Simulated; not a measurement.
# What PBE and r²SCAN cost for LiAgF4

The system is a crystal of composition LiAgF4. A run at the r²SCAN level (6 atoms, 8×10×8 k mesh) finished in 4.6 min, on 1 thread of an Arm Neoverse V1.

Cell: 6 atoms, space group P2/m, edges of 4.638, 3.474 and 4.661 Å, angles of 90°, 92.5° and 90°, 12.50 Å³ per atom. Single points with forces, stress and populations, run with an electronic-structure code. Settings: spin-polarised.
- PBE (plane waves to 420 eV with PAW; 8×12×8 mesh; also analysis of states): 4.6 min on 2 threads of an Arm Neoverse N1; no gap, pressure −1.1 GPa, largest force 0.279 eV/Å, net moment 0.73 μB
- r²SCAN (plane waves to 500 eV with PAW; 8×10×8 mesh; also fields on a grid): 4.6 min on 1 thread of an Arm Neoverse V1; no gap, pressure −5.3 GPa, largest force 0.415 eV/Å, net moment 0.98 μB

No cost ratio is given, since the runs differ in hardware and settings.

The r²SCAN run was launched with `dft run input.yaml --threads 1 --pin off --max-ram 2560MiB --backend cpu --events-out ev --progress --plain --runs-dir out`.

Each time is the wall time of a single run on a host shared with other jobs, which makes it rough. The times of the program are those of a development build of December 2026. With spin, its times can include a search for a lower state. Some runs may not have reached the lowest state. The results hold for the settings shown, and need not be converged.
